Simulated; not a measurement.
# Ta6BiN5 at 2 levels of theory: results, times and hardware

The system is a crystal of composition Ta6BiN5. A relaxation of cell and atoms at the r²SCAN level (12 atoms, 6×6×6 k mesh) needed 3.3 min, on 2 threads of an Intel Xeon 6975P-C (Granite Rapids). Every run below took under five minutes.

Starting cell: 12 atoms, space group Cmmm, edges of 5.602, 5.602 and 6.028 Å, angles of 90°, 90° and 120°, 13.65 Å³ per atom. Relaxation of cell and atoms, run with an electronic-structure code. Further output: fields on a grid. Settings: plane waves to 500 eV with PAW; a 6×6×6 k mesh; no spin polarisation. r²SCAN took 3.3 min on 2 threads of an Intel Xeon 6975P-C (Granite Rapids). Result: relaxed volume 14.24 Å³/atom, no gap.

Starting cell: 12 atoms, space group Cmmm, edges of 5.566, 5.566 and 6.014 Å, angles of 90°, 90° and 120°, 13.45 Å³ per atom. Relaxation of cell and atoms, run with an electronic-structure code. Settings: plane waves to 420 eV with PAW; a 6×6×6 k mesh; no spin polarisation. PBEsol took 2.2 min on 2 threads of an Intel Xeon 6975P-C (Granite Rapids). Result: relaxed volume 13.99 Å³/atom, no gap.

The r²SCAN run was launched with `dft run input.yaml --threads 2 --pin off --max-ram 5120MiB --backend cpu --events-out ev --progress --plain --runs-dir out`.

Each time is the wall time of a single run on a host shared with other jobs, which makes it rough. The program was a development build of December 2026, and later builds may differ in speed. Results belong to these settings; their convergence is not shown here.
